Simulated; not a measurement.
# How long does CCSDT(Q) take for AlAs?

AlAs has 2 atoms, and is taken here as neutral and with spin multiplicity 5, which need not be its ground state. A run at the CCSDT(Q)/aug-cc-pVDZ level (63 basis functions) finished in 64 s, on 1 thread of an AMD EPYC. Every run below took under five minutes.

Neighbour distances: Al–As 2.42 Å. Single points, computed with an electronic-structure code.

| Method | Basis | Energy (hartree) | Correlation energy (hartree) | Wall time | Hardware | Notes |
| --- | --- | --- | --- | --- | --- | --- |
| PBE | aug-cc-pVDZ (63 functions) | −2477.68173 | – | 5.5 s | 1 thread, AMD EPYC | unrestricted |
| r²SCAN | aug-cc-pVDZ (63 functions) | −2478.11622 | – | 16 s | 1 thread, AMD EPYC | unrestricted |
| HF | aug-cc-pVDZ (63 functions) | −2476.02968 | – | 3.9 s | 1 thread, AMD EPYC | unrestricted |
| B3LYP | aug-cc-pVDZ (63 functions) | −2478.20986 | – | 9.0 s | 1 thread, AMD EPYC | unrestricted |
| PBE0 | aug-cc-pVDZ (63 functions) | −2477.77167 | – | 8.0 s | 1 thread, AMD EPYC | unrestricted |
| ωB97M-V | aug-cc-pVDZ (63 functions) | −2478.01037 | – | 21 s | 1 thread, AMD EPYC | unrestricted |
| B2PLYP | aug-cc-pVDZ (63 functions) | −2477.61533 | – | 7.5 s | 1 thread, AMD EPYC | 19 frozen orbitals; unrestricted |
| MP2 | aug-cc-pVDZ (63 functions) | −2476.12466 | −0.09498 | 13 s | 1 thread, AMD EPYC | 19 frozen orbitals; unrestricted; also forces |
| RPA@PBE | aug-cc-pVDZ (63 functions) | −2476.22223 | −0.21423 | 7.0 s | 1 thread, AMD EPYC | 19 frozen orbitals; unrestricted |
| SC-NEVPT2(12,9) | STO-3G (27 functions) | −2448.16256 | – | 7.0 s | 1 thread, AMD EPYC | restricted open-shell; also forces |
| CCSD(T) | aug-cc-pVDZ (63 functions) | −2476.15598 | −0.12630 | 17 s | 1 thread, AMD EPYC | 19 frozen orbitals; unrestricted |
| CCSD(T) | aug-cc-pVTZ (109 functions) | −2476.25856 | −0.15249 | 6.5 s | 1 × NVIDIA H100 + 2 threads, AMD EPYC 7R13 (Zen 3) | 19 frozen orbitals; unrestricted; also forces |
| CCSDT | aug-cc-pVDZ (63 functions) | −2476.15714 | −0.12747 | 38 s | 1 thread, AMD EPYC | 19 frozen orbitals; unrestricted |
| CCSDT(Q) | aug-cc-pVDZ (63 functions) | −2476.15745 | −0.12777 | 64 s | 1 thread, AMD EPYC | 19 frozen orbitals; unrestricted |

No ratio to PBE/aug-cc-pVDZ is drawn for the higher levels, because of different hardware or settings or searches for a lower state. CCSDT(Q)/aug-cc-pVDZ lies 1.47 millihartree below CCSD(T)/aug-cc-pVDZ.

The CCSDT(Q)/aug-cc-pVDZ run was launched with `dft run in.yaml --threads 1 --pin off --events-out ev --progress --plain --max-ram 2393MiB`.

Each time is the wall time of a single run on a host shared with other jobs, which makes it rough. Other jobs may have used the GPU too. The times of the program are those of a development build of December 2026. Unless noted, its times include a search for a lower state from other starts. The results hold for the settings shown, and need not be converged.
